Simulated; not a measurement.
# The cost of calculations on C4H9NOS

C4H9NOS (SMILES NC1CCC(S)O1) has 16 atoms, and is taken here as neutral and with spin multiplicity 1. A run at the CCSD(T)/def2-SVP level (147 basis functions) needed 86 s, on 2 threads of an Intel Xeon at 2.5 GHz (Skylake/Cascade Lake). Every run below took under five minutes.

Neighbour distances include: C–S 1.87 Å, C–O 1.41 to 1.43 Å, C–N 1.46 Å, C–C 1.53 Å. Single points, run with an electronic-structure code. Each one ran with 2 threads of an Intel Xeon at 2.5 GHz (Skylake/Cascade Lake).

| Method | Basis | Energy (hartree) | Correlation energy (hartree) | Wall time | Notes |
| --- | --- | --- | --- | --- | --- |
| MP2 | def2-TZVPP (354 functions) | −684.96849 | −1.30283 | 41 s | 11 frozen orbitals |
| CCSD(T) | def2-SVP (147 functions) | −684.34486 | −1.14421 | 86 s | 11 frozen orbitals |

No ratio is drawn from the two times, since the runs differ in settings.

Another geometry was used too. Neighbour distances include: C–S 1.87 Å, C–O 1.38 to 1.45 Å, C–N 1.43 Å, C–C 1.52 to 1.54 Å. Single point, computed with an electronic-structure code. Settings: def2-SVP (147 functions); no search from other starts. r²SCAN-D4 took 6.6 s on 2 threads of an Intel Xeon at 2.5 GHz (Skylake/Cascade Lake). Result: energy −685.48231 hartree, HOMO–LUMO gap 5.92 eV.

The CCSD(T)/def2-SVP run was launched with `dft run input.yaml --threads 2 --pin off --max-ram 5220MiB --events-out events.jsonl --progress --plain --runs-dir runs`.

Times are wall-clock times, each measured once on a shared host, where other jobs can slow it. The program was a development build of December 2026, and later builds may differ in speed. Unless noted, its times include a search for a lower state from other starts. Results belong to these settings; their convergence is not shown here.
